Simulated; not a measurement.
# How long does CCSD(T) take for CH4AlS?

CH4AlS has 7 atoms, and is taken here with a charge of −1 and with spin multiplicity 1. A run at the CCSD(T)/def2-TZVPPD level (204 basis functions) needed 45 s, on 2 threads of an Arm Neoverse V2. Every run below took under a minute.

Neighbour distances include: Al–S 2.39 Å, C–S 1.74 Å, S–H 1.36 Å, Al–H 1.67 Å. Single points, computed with an electronic-structure code. Settings: def2-TZVPPD (204 functions). Each run used 2 threads of an Arm Neoverse V2.

| Method | Energy (hartree) | Correlation energy (hartree) | HOMO–LUMO gap (eV) | Wall time | Notes |
| --- | --- | --- | --- | --- | --- |
| PBE-D4 | −680.75928 | – | – | 2.6 s |  |
| r²SCAN-D4 | −681.03322 | – | – | 5.0 s |  |
| B3LYP-D4 | −681.17294 | – | – | 3.0 s |  |
| PBE0-D4 | −680.81488 | – | 2.96 | 3.1 s |  |
| ωB97M-V | −681.04565 | – | – | 11 s |  |
| CCSD(T) | −680.11325 | −0.52003 | – | 45 s | 11 frozen orbitals |

On like hardware and at like settings, r²SCAN-D4 took about 1.9 times as long as PBE-D4, ωB97M-V about 4.2 times and CCSD(T) about 17 times.

The CCSD(T) run was launched with `dft run in.yaml --threads 2 --pin off --events-out ev --progress --plain --max-ram 4352MiB`.

Times are wall-clock times, each measured once on a host shared with other jobs, which makes it rough. The program was a development build of December 2026, and later builds may differ in speed. Unless noted, its times include a search for a lower state from other starts. The results hold for the settings shown, and need not be converged.
